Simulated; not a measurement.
What PBE and CCSD(T) cost for Ga3Sb2

Ga3Sb2 has 5 atoms, and is taken here with a charge of +1 and with spin multiplicity 1. A run at the CCSD(T)/def2-SVP level (148 basis functions) finished in 55 s, on 4 threads of an Arm Neoverse V2, building on an earlier run.

Neighbour distances: Ga–Sb 2.70 to 2.79 Å, Ga–Ga 2.68 to 2.98 Å. Single points, run with an electronic-structure code. Settings: no search from other starts; core potential; started from an earlier run. Hardware for each run: 4 threads of an Arm Neoverse V2.

Method        Basis                      Energy (hartree)  Correlation energy (hartree)  HOMO–LUMO gap (eV)  Wall time  Notes
LDA           def2-TZVP (244 functions)  −6245.15614       –                             0.59                2.2 s
PBE-D4        def2-TZVP (244 functions)  −6254.07515       –                             0.62                5.0 s      also forces
r²SCAN-D4     def2-TZVP (244 functions)  −6255.07598       –                             0.75                9.5 s
HF            def2-TZVP (244 functions)  −6248.08723       –                             5.37                11 s
CAM-B3LYP-D4  def2-TZVP (244 functions)  −6255.22293       –                             3.58                13 s
PBE0-D4       def2-TZVP (244 functions)  −6254.18874       –                             1.82                10 s
MP2           def2-TZVP (244 functions)  −6249.43353       −1.34623                      –                   14 s       35 frozen orbitals
CCSD(T)       def2-SVP (148 functions)   −6248.19597       −0.87205                      –                   55 s       35 frozen orbitals

No ratio to PBE-D4/def2-TZVP is drawn for the higher levels, since the runs differ in settings.

The CCSD(T)/def2-SVP run was launched with:
    dft run in.yaml --threads 4 --pin off --events-out ev --progress --plain --max-ram 4787MiB

Each time is the wall time of a single run on a shared host, where other jobs can slow it. The program was a development build of December 2026, and later builds may differ in speed. Results belong to these settings; their convergence is not shown here.
